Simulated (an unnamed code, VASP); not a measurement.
NaAg2H3: results and run times by method

The system is a crystal of composition NaAg2H3. A relaxation of cell and atoms at the r²SCAN+rVV10 level (6 atoms, 6×6×8 k mesh) took 15 min in VASP, with 1 MPI rank on an Intel Xeon.

Starting cell: 6 atoms, space group P6/mmm, edges of 5.139, 5.139 and 2.962 Å, angles of 90°, 90° and 120°, 11.29 Å³ per atom. Relaxation of cell and atoms, computed with VASP 6.6.1. Settings: plane waves to 550 eV with PAW (Ag, H, Na_pv); a 6×6×8 k mesh; no spin polarisation. r²SCAN+rVV10 took 15 min with 1 MPI rank on an Intel Xeon. Result: relaxed volume 11.54 Å³/atom, no gap.

The time of r²SCAN+rVV10 includes a first relaxation with PBE, which took 2.0 min.

Starting cell: 6 atoms, space group P6/mmm, edges of 5.569, 5.569 and 3.073 Å, angles of 90°, 90° and 120°, 13.76 Å³ per atom. Relaxation of cell and atoms, run with the unnamed code. Settings: plane waves to 420 eV with PAW; a 6×6×8 k mesh; no spin polarisation; PBEsol. Result: relaxed volume 11.29 Å³/atom, no gap.

Each step of the r²SCAN+rVV10 run was launched with:
    mpirun -np 1 vasp_std > vasp.out

Times are wall-clock times, each measured once on a host shared with other jobs, which makes it rough. The unnamed code was a development build of December 2026. Results belong to these settings; their convergence is not shown here.
